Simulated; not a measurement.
The cost of calculations on Si48C47O

The system is a supercell of composition Si48C47O with a charge of +1 per cell. A run at the HSE06 level (96 atoms, 1×1×1 shifted k mesh) took 2.4 min, on one NVIDIA H100 GPU and 2 threads of an AMD EPYC 7R13 (Zen 3). Every run below took under five minutes.

Cell: 96 atoms, edges of 9.234, 10.663 and 10.076 Å, angles of 90°, 10.33 Å³ per atom. Single point with forces, populations and analysis of states, run with an electronic-structure code. Settings: plane waves to 420 eV with PAW; a 1×1×1 shifted k mesh; spin-polarised; symmetry off. HSE06 took 2.4 min on one NVIDIA H100 GPU and 2 threads of an AMD EPYC 7R13 (Zen 3). Result: gap 0.97 eV, largest force 0.465 eV/Å, net moment 1.00 μB.

Starting cell: 96 atoms, edges of 9.234, 10.663 and 10.076 Å, angles of 90°, 10.33 Å³ per atom. Its atoms' positions may differ from those above. Relaxation of the atoms, computed with an electronic-structure code. Further output: populations. Settings: plane waves to 420 eV with PAW; a 1×1×1 shifted k mesh; spin-polarised; symmetry off. PBEsol took 70 s on one NVIDIA H100 GPU and 2 threads of an AMD EPYC 7R13 (Zen 3). Result: gap 0.31 eV, net moment 1.00 μB.

The HSE06 run was launched with:
    dft run in.yaml --threads 2 --pin off --max-ram 20900MiB --runs-dir r --events-out ev --progress --plain --backend cuda --devices 0, --max-vram 18GiB

Each time is the wall time of a single run on a host shared with other jobs, which makes it rough. Other jobs may have used the GPU too. The times of the program are those of a development build of December 2026. With spin, its times can include a search for a lower state. Gaps lie between the cell's highest filled and lowest empty level on the k mesh. The results hold for the settings shown, and need not be converged.
